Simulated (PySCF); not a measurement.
# What ωB97X-D and PBE0 cost for C12H9ClSe

C12H9ClSe (SMILES Clc1ccc([Se]c2ccccc2)cc1) has 23 atoms, and is taken here as neutral and with spin multiplicity 1. An NMR calculation at the PBE0/pcSseg-1 level (314 basis functions) took 56 s in PySCF, on 2 threads of an Intel Xeon Platinum 8581C (Emerald Rapids). Every run below took under five minutes.

Neighbour distances: C–Se 1.91 Å, C–Cl 1.73 Å, C–C 1.39 to 1.40 Å, C–H 1.09 Å. NMR calculations, computed with PySCF 2.14.0 (with in-house routines). Settings: pcSseg-1 (314 functions); density fitting. Each run used 2 threads of an Intel Xeon Platinum 8581C (Emerald Rapids).
- PBE0 (also field gradients): 56 s; mean C shielding 45.3 ppm, mean H shielding 23.85 ppm, HOMO–LUMO gap 5.14 eV
- ωB97X-D: 70 s; mean C shielding 44.5 ppm, mean H shielding 23.93 ppm, HOMO–LUMO gap 8.53 eV

No cost ratio is given, since the runs differ in settings.

Times are wall-clock times, each measured once on a host shared with other jobs, which makes it rough. Results belong to these settings; their convergence is not shown here.
